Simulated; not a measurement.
# How long does r²SCAN take for LiI2?

LiI2 has 3 atoms, and is taken here with a charge of −1 and with spin multiplicity 3, which need not be its ground state. A geometry optimisation at the r²SCAN-D4/def2-TZVPD level (135 basis functions) needed 55 s, on 4 threads of an Arm Neoverse V2. Every run below took under a minute.

Neighbour distances at the start: Li–I 2.55 Å. Geometry optimisation, computed with an electronic-structure code. Settings: def2-TZVPD (135 functions); unrestricted; no search from other starts; core potential. r²SCAN-D4 took 55 s on 4 threads of an Arm Neoverse V2. Result: energy −603.27608 hartree.

The highest filled level lies above zero in at least one run, where the extra charge is then held only by the finite basis.

The geometry is the same as at the start above. Single point with forces, run with an electronic-structure code. Settings: def2-TZVPP (119 functions); unrestricted; no search from other starts; core potential. PBEsol-D3(BJ)-ATM took 11 s on 4 threads of an Arm Neoverse V2. Result: energy −602.32715 hartree.

The r²SCAN-D4/def2-TZVPD run was launched with `dft run in.yaml --threads 4 --pin off --events-out ev --progress --plain --max-ram 3916MiB`.

Times are wall-clock times, each measured once on a host shared with other jobs, which makes it rough. The program was a development build of December 2026, and later builds may differ in speed. Results belong to these settings; their convergence is not shown here.
